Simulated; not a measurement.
# What r²SCAN and CCSD(T) cost for CH2AlClF

CH2AlClF (SMILES [CH2][Al]([F])[Cl]) has 6 atoms, and is taken here as neutral and with spin multiplicity 2. A run at the CCSD(T)/def2-SVP level (74 basis functions) finished in 11 s, on 1 thread of an Intel Xeon Platinum 8259CL (Cascade Lake).

Neighbour distances: Al–Cl 2.09 Å, Al–F 1.66 Å, Al–C 1.91 Å, C–H 1.10 Å. Single points, computed with an electronic-structure code. Settings: unrestricted. Hardware for each run: 1 thread of an Intel Xeon Platinum 8259CL (Cascade Lake).

| Method | Basis | Energy (hartree) | Correlation energy (hartree) | Dipole (D) | Wall time | Notes |
| --- | --- | --- | --- | --- | --- | --- |
| PBE0 | def2-TZVPD (184 functions) | −841.55209 | – | 2.30 | 13 s | also forces |
| MP2 | def2-TZVPP (174 functions) | −840.74553 | −0.64901 | – | 6.9 s | 12 frozen orbitals |
| CCSD(T) | def2-SVP (74 functions) | −840.20865 | −0.52939 | – | 11 s | 12 frozen orbitals |

No ratio to PBE0/def2-TZVPD is drawn for MP2/def2-TZVPP or CCSD(T)/def2-SVP, since the runs differ in settings.

Another geometry was used too. Neighbour distances: Al–Cl 2.02 Å, Al–F 1.66 Å, Al–C 1.93 Å, C–H 1.08 Å. Single point, run with an electronic-structure code. Settings: def2-SVP (74 functions); unrestricted; no search from other starts. r²SCAN-D4 took 4.5 s on 1 thread of an Intel Xeon Platinum 8259CL (Cascade Lake). Result: energy −841.42690 hartree.

The CCSD(T)/def2-SVP run was launched with `dft run input.yaml --threads 1 --pin off --max-ram 2610MiB --events-out events.jsonl --progress --plain --runs-dir runs`.

Times are wall-clock times, each measured once on a shared host, where other jobs can slow it. The times of the program are those of a development build of December 2026. Unless noted, its times include a search for a lower state from other starts. The results hold for the settings shown, and need not be converged.
